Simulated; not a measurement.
# C5H3FO3: results and run times by method

C5H3FO3 (SMILES O=c1cc(O)cc(F)o1) has 12 atoms, and is taken here as neutral and with spin multiplicity 1. A run at the CCSD(T)/def2-SVP level (141 basis functions) took 35 s, on 4 threads of an Arm Neoverse V2.

Neighbour distances include: C–F 1.31 Å, C–O 1.19 to 1.44 Å, C–C 1.35 to 1.43 Å, O–H 0.97 Å. Single points, run with an electronic-structure code. Each one ran with 4 threads of an Arm Neoverse V2.
- MP2 (def2-TZVPP, 321 functions; 9 frozen orbitals): 7.5 s; energy −517.01366 hartree, correlation energy −1.70002 hartree
- CCSD(T) (def2-SVP, 141 functions; 9 frozen orbitals): 35 s; energy −516.12662 hartree, correlation energy −1.42881 hartree

No ratio is drawn from the two times, since the runs differ in settings.

Another geometry was used too. Neighbour distances include: C–F 1.33 Å, C–O 1.20 to 1.41 Å, C–C 1.35 to 1.43 Å, O–H 0.97 Å. Single point, run with an electronic-structure code. Settings: def2-SVP (141 functions); no search from other starts. r²SCAN-D4 took 1.6 s on 4 threads of an Arm Neoverse V2. Result: energy −517.20127 hartree.

The CCSD(T)/def2-SVP run was launched with `dft run input.yaml --threads 4 --pin off --max-ram 7830MiB --events-out events.jsonl --progress --plain --runs-dir runs`.

Each time is the wall time of a single run on a shared host, where other jobs can slow it. The times of the program are those of a development build of December 2026. Unless noted, its times include a search for a lower state from other starts. The results hold for the settings shown, and need not be converged.
